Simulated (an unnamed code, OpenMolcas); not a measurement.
# GaSiH3F2: results and run times by method

GaSiH3F2 has 7 atoms, and is taken here with a charge of +1 and with spin multiplicity 2. A run at the CCSD(T)/def2-SVP level (93 basis functions) finished in 44 s in the unnamed code, on 1 thread of an Arm Neoverse V1.

Neighbour distances: Ga–Si 2.79 Å, Ga–F 1.72 Å, Si–H 1.48 Å. Single points, computed with the unnamed code. Settings: def2-SVP (93 functions); unrestricted. Each one ran with 1 thread of an Arm Neoverse V1.

| Method | Energy (hartree) | Correlation energy (hartree) | Wall time | Notes |
| --- | --- | --- | --- | --- |
| PBE | −2414.41501 | – | 3.9 s |  |
| r²SCAN | −2414.92836 | – | 11 s |  |
| HF | −2412.03871 | – | 4.5 s |  |
| B3LYP | −2415.11434 | – | 6.0 s |  |
| ωB97M-V | −2414.85539 | – | 27 s |  |
| MP2 | −2412.70391 | −0.66520 | 4.5 s | 16 frozen orbitals |
| CCSD(T) | −2412.73410 | −0.69539 | 44 s | 16 frozen orbitals |

No ratio to PBE is drawn for the higher levels, because of different settings or searches for a lower state. MP2 gives 96 % of the correlation energy of CCSD(T).

Another geometry was used too. Neighbour distances: Ga–Si 2.39 Å, Ga–F 1.75 Å, Si–H 1.48 Å. Single points, computed with OpenMolcas 26.06. Settings: 6-31G* (84 functions). Hardware for each run: 1 thread of an AMD EPYC 7R43 (Zen 3).

| Method | Energy (hartree) | Notes |
| --- | --- | --- |
| PBE | −2414.58272 | unrestricted |
| r²SCAN | −2415.08676 | unrestricted |
| HF | −2412.18838 | unrestricted |
| B3LYP | −2415.27543 | unrestricted |
| CCSD(T) | −2412.86670 | 16 frozen orbitals; restricted open-shell |

The CCSD(T)/def2-SVP run was launched with `dft run molecule.yaml --threads 1 --pin off --max-ram 3480MiB --events-out events.jsonl --progress --plain --runs-dir runs`.

Each time is the wall time of a single run on a host shared with other jobs, which makes it rough. The times of the unnamed code are those of a development build of December 2026. Unless noted, its times include a search for a lower state from other starts. The results hold for the settings shown, and need not be converged.
